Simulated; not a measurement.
# How long does B3LYP take for C9H9O?

C9H9O has 19 atoms, and is taken here as neutral and with spin multiplicity 2. A run at the B3LYP-D4/def2-TZVPPD level (526 basis functions) took 2.3 min, on 8 threads of an AMD EPYC (Zen 3). Every run below took under ten minutes.

Neighbour distances: C–O 1.35 Å, C–C 1.38 to 1.55 Å, C–H 1.08 to 1.12 Å. Single points, computed with an electronic-structure code. Settings: def2-TZVPPD (526 functions); unrestricted. Each one ran with 8 threads of an AMD EPYC (Zen 3).

| Method | Energy (hartree) | Wall time |
| --- | --- | --- |
| LDA | −419.94211 | 77 s |
| PBE-D4 | −423.17707 | 62 s |
| r²SCAN-D4 | −423.45951 | 2.5 min |
| B3LYP-D4 | −423.73039 | 2.3 min |
| PBE0-D4 | −423.21380 | 3.0 min |
| ωB97M-V | −423.52577 | 6.1 min |

No ratio to PBE-D4 is drawn for the higher levels, because of searches for a lower state.

The B3LYP-D4 run was launched with `dft run input.yaml --threads 8 --pin off --max-ram 22528MiB --backend cpu --events-out ev --progress --plain --runs-dir out`.

Times are wall-clock times, each measured once on a host shared with other jobs, which makes it rough. The program was a development build of December 2026, and later builds may differ in speed. Unless noted, its times include a search for a lower state from other starts. The results hold for the settings shown, and need not be converged.
